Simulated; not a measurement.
# The cost of calculations on Mn2Sb

The system is a crystal of composition Mn2Sb. A run at the r²SCAN level (6 atoms, 10×10×4 k mesh) took 3.5 min, on 1 thread of an Arm Neoverse V2. Every run below took under ten minutes.

Starting cell: 6 atoms, space group P4/mmm, edges of 3.291, 3.291 and 8.743 Å, angles of 90°, 15.78 Å³ per atom. Relaxation of cell and atoms, run with an electronic-structure code. Further output: populations. Settings: plane waves to 420 eV with PAW; a 10×10×4 k mesh; spin-polarised. PBE took 5.9 min on 1 thread of an Arm Neoverse V2. Result: relaxed volume 15.81 Å³/atom, no gap, net moment 9.06 μB.

Another cell: 6 atoms, space group P4/mmm, edges of 3.281, 3.281 and 8.812 Å, angles of 90°, 15.81 Å³ per atom. Single point with forces, stress and populations, computed with an electronic-structure code. Settings: plane waves to 500 eV with PAW; a 10×10×4 k mesh; spin-polarised. r²SCAN took 3.5 min on 1 thread of an Arm Neoverse V2. Result: no gap, pressure 13.8 GPa, largest force 2.209 eV/Å, net moment 13.41 μB.

The forces show that the atoms are well away from equilibrium.

The r²SCAN run was launched with `dft run input.yaml --threads 1 --pin off --max-ram 2560MiB --backend cpu --events-out ev --progress --plain --runs-dir out`.

Each time is the wall time of a single run on a host shared with other jobs, which makes it rough. The program was a development build of December 2026, and later builds may differ in speed. With spin, its times can include a search for a lower state. Some runs may not have reached the lowest state. Results belong to these settings; their convergence is not shown here.
